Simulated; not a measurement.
# PrCl6 at 3 levels of theory: results, times and hardware

PrCl6 has 7 atoms, and is taken here with a charge of −2 and with spin multiplicity 2. A run at the PBE0-D4/def2-TZVP level (315 basis functions) needed 6.7 min, on 4 threads of an Arm Neoverse V1, building on an earlier run. Every run below took under ten minutes.

Neighbour distances: Pr–Cl 2.80 to 2.81 Å. Single points, run with an electronic-structure code. Settings: def2-TZVP (315 functions); unrestricted; no search from other starts; core potential; started from an earlier run. Each run used 4 threads of an Arm Neoverse V1.

| Method | Energy (hartree) | Wall time |
| --- | --- | --- |
| PBE-D4 | −3277.57505 | 52 s |
| CAM-B3LYP-D4 | −3278.73148 | 3.9 min |
| PBE0-D4 | −3277.71721 | 6.7 min |

No ratio to PBE-D4 is drawn for CAM-B3LYP-D4 or PBE0-D4, because of a start from an earlier run. The highest filled level lies above zero in at least one run, where the extra charge is then held only by the finite basis. ⟨S²⟩ of the unrestricted determinant reaches 1.35, against 0.75 for a pure spin state.

The PBE0-D4 run was launched with `dft run in.yaml --threads 4 --pin off --events-out ev --progress --plain --max-ram 6963MiB`.

Times are wall-clock times, each measured once on a shared host, where other jobs can slow it. The program was a development build of December 2026, and later builds may differ in speed. The results hold for the settings shown, and need not be converged.
